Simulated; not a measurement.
# The cost of calculations on CH2CuN

CH2CuN (SMILES C#[N+][CuH-]) has 5 atoms, and is taken here as neutral and with spin multiplicity 3, which need not be its ground state. A run at the PBE0/def2-TZVPD level (140 basis functions) took 7.5 s, on 2 threads of an Arm Neoverse V2. Every run below took under ten seconds.

Neighbour distances: Cu–N 1.87 Å, C–N 1.14 Å, Cu–H 1.51 Å, C–H 1.07 Å. Single point, computed with an electronic-structure code. Settings: def2-TZVPD (140 functions); unrestricted. PBE0 took 7.5 s on 2 threads of an Arm Neoverse V2. Result: energy −1734.09370 hartree.

Another geometry was used too. Neighbour distances: Cu–N 1.76 Å, C–N 1.16 Å, Cu–H 1.47 Å, C–H 1.05 Å. Single point, computed with an electronic-structure code. Settings: def2-SVP (69 functions); unrestricted; no search from other starts. r²SCAN-D4 took 2.3 s on 2 threads of an Arm Neoverse V2. Result: energy −1734.01722 hartree.

The PBE0/def2-TZVPD run was launched with `dft run input.yaml --threads 2 --pin off --max-ram 4350MiB --events-out events.jsonl --progress --plain --runs-dir runs`.

Each time is the wall time of a single run on a shared host, where other jobs can slow it. The program was a development build of December 2026, and later builds may differ in speed. Unless noted, its times include a search for a lower state from other starts. The results hold for the settings shown, and need not be converged.
